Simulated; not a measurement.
# What r²SCAN and CCSD(T) cost for GaAlSiH3O

GaAlSiH3O (SMILES [SiH2][AlH][O][Ga]) has 7 atoms, and is taken here as neutral and with spin multiplicity 2. A run at the CCSD(T)/def2-SVP level (97 basis functions) took 11 s, on 2 threads of an Intel Xeon 6975P-C (Granite Rapids). Every run below took under a minute.

Neighbour distances include: Ga–O 1.80 Å, Al–Si 2.38 Å, Al–O 1.70 Å, Si–H 1.49 Å. Single points, run with an electronic-structure code. Settings: unrestricted. Hardware for each run: 2 threads of an Intel Xeon 6975P-C (Granite Rapids).

| Method | Basis | Energy (hartree) | Correlation energy (hartree) | Dipole (D) | Wall time | Notes |
| --- | --- | --- | --- | --- | --- | --- |
| PBE0 | def2-TZVPD (207 functions) | −2533.32841 | – | 1.03 | 9.3 s | also forces |
| MP2 | def2-TZVPP (205 functions) | −2531.44196 | −0.61556 | – | 7.2 s | 20 frozen orbitals |
| CCSD(T) | def2-SVP (97 functions) | −2530.85923 | −0.56381 | – | 11 s | 20 frozen orbitals |

No ratio to PBE0/def2-TZVPD is drawn for MP2/def2-TZVPP or CCSD(T)/def2-SVP, since the runs differ in settings.

Another geometry was used too. Neighbour distances include: Ga–O 1.82 Å, Al–Si 2.38 Å, Al–O 1.68 Å, Si–H 1.49 Å. Single point, computed with an electronic-structure code. Settings: def2-SVP (97 functions); unrestricted; no search from other starts. r²SCAN-D4 took 1.8 s on 2 threads of an Intel Xeon 6975P-C (Granite Rapids). Result: energy −2533.27101 hartree.

The CCSD(T)/def2-SVP run was launched with `dft run input.yaml --threads 2 --pin off --max-ram 4350MiB --events-out events.jsonl --progress --plain --runs-dir runs`.

Each time is the wall time of a single run on a host shared with other jobs, which makes it rough. The program was a development build of December 2026, and later builds may differ in speed. Unless noted, its times include a search for a lower state from other starts. The results hold for the settings shown, and need not be converged.
